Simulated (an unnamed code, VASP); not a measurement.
CsGeBr3: results and run times by method

The system is a crystal of composition CsGeBr3. A run at the HSE06 level (5 atoms, 4×4×4 k mesh) needed 63 s in the unnamed code, on 4 threads of an Arm Neoverse V1.

Cell: 5 atoms, space group Pm-3m, edges of 5.557 Å, angles of 90°, 34.32 Å³ per atom. Single points with forces and stress, computed with the unnamed code. Settings: no spin polarisation.

Method                           Basis        k mesh  Gap (eV)  Pressure (GPa)  Wall time  Hardware                    Notes
PBE                              PAW, 420 eV  6×6×6   0.63      0.7             4.1 s      4 threads, Arm Neoverse V1  also bands on a path and fields on a grid
r²SCAN                           PAW, 500 eV  4×4×4   0.75      0.0             4.3 s      2 threads, Arm Neoverse V2
HSE06                            PAW, 420 eV  4×4×4   1.10      0.3             63 s       4 threads, Arm Neoverse V1  also bands on a path
PBE0                             PAW, 420 eV  4×4×4   1.71      0.3             64 s       4 threads, Arm Neoverse V1  also bands on a path and fields on a grid
dielectric-dependent PBE hybrid  PAW, 420 eV  4×4×4   1.19      0.6             79 s       4 threads, Arm Neoverse V1  also bands on a path and fields on a grid

No ratio to PBE is drawn for the higher levels, since the runs differ in hardware or settings.

Starting cell: 5 atoms, space group R3m, edges of 5.668 Å, angles of 88.9°, 36.40 Å³ per atom. Relaxations of cell and atoms, computed with VASP 6.6.1. Settings: plane waves to 600 eV with PAW (Br, Cs_sv, Ge_d); a 5×5×5 k mesh; no spin polarisation. Hardware for each run: 2 MPI ranks on an Intel Xeon Platinum 8488C (Sapphire Rapids).

Method  Relaxed volume (Å³/atom)  Gap (eV)
PBEsol  33.19                     2.01
r²SCAN  36.38                     2.51

The cell relaxes to 36.38 Å³ per atom with r²SCAN, against 33.19 with PBEsol.

The HSE06 run was launched with:
    dft run input.yaml --threads 4 --pin off --max-ram 5529MiB --backend cpu --events-out ev --progress --plain --runs-dir out

Times are wall-clock times, each measured once on a shared host, where other jobs can slow it. The times of the unnamed code are those of a development build of December 2026. Gaps are read on the k mesh, which can miss the band edges. Results belong to these settings; their convergence is not shown here.
